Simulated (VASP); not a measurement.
# Timings for FeBiO3: PBE and r²SCAN

The system is a crystal of composition FeBiO3. A run at the r²SCAN level (5 atoms, 5×5×5 k mesh) finished in 4.1 min in VASP, with 1 MPI rank on an Intel Xeon 6975P-C (Granite Rapids).

Cell: 5 atoms, space group R3m, edges of 4.059 Å, angles of 88.4°, 13.36 Å³ per atom. Single points with forces, stress and populations, computed with VASP 6.6.1. Settings: plane waves to 520 eV with PAW (Bi_d, Fe, O); spin-polarised.

| Method | k mesh | Gap (eV) | Pressure (GPa) | Largest force (eV/Å) | Net moment (μB) | Wall time | Hardware |
| --- | --- | --- | --- | --- | --- | --- | --- |
| PBE | 7×7×7 | none | −2.4 | 0.222 | 4.10 | 3.4 min | 1 MPI rank, Intel Xeon Platinum 8559C (Emerald Rapids) |
| r²SCAN | 5×5×5 | 0.69 | −4.1 | 0.694 | 5.00 | 4.1 min | 1 MPI rank, Intel Xeon 6975P-C (Granite Rapids) |

No cost ratio is given, since the runs differ in hardware and settings.

The r²SCAN run was launched with `mpirun -np 1 vasp_std > vasp.out`.

Each time is the wall time of a single run on a host shared with other jobs, which makes it rough. Gaps are read on the k mesh, which can miss the band edges. Results belong to these settings; their convergence is not shown here.
